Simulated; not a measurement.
The cost of calculations on CHGeMgS

CHGeMgS has 5 atoms, and is taken here with a charge of −1 and with spin multiplicity 3, which need not be its ground state. A run at the r²SCAN-D4/def2-SVPD level (114 basis functions) took 6.6 s, on 2 threads of an Intel Xeon at 2.5 GHz (Skylake/Cascade Lake). Every run below took under ten seconds.

Neighbour distances include: Ge–S 2.25 Å, Mg–Ge 3.18 Å, Ge–C 1.92 Å, Mg–S 2.46 Å. Single points, computed with an electronic-structure code. Settings: unrestricted. Hardware for each run: 2 threads of an Intel Xeon at 2.5 GHz (Skylake/Cascade Lake).

Method     Basis                      Energy (hartree)  Wall time  Notes
r²SCAN-D4  def2-SVPD (114 functions)  −2713.41102       6.6 s      no search from other starts
HF         STO-3G (42 functions)      −2679.78243       5.1 s

No cost ratio is given, since the runs differ in settings.

The r²SCAN-D4/def2-SVPD run was launched with:
    dft run input.yaml --threads 2 --pin off --max-ram 4350MiB --events-out events.jsonl --progress --plain --runs-dir runs

Each time is the wall time of a single run on a shared host, where other jobs can slow it. The times of the program are those of a development build of December 2026. Unless noted, its times include a search for a lower state from other starts. Results belong to these settings; their convergence is not shown here.
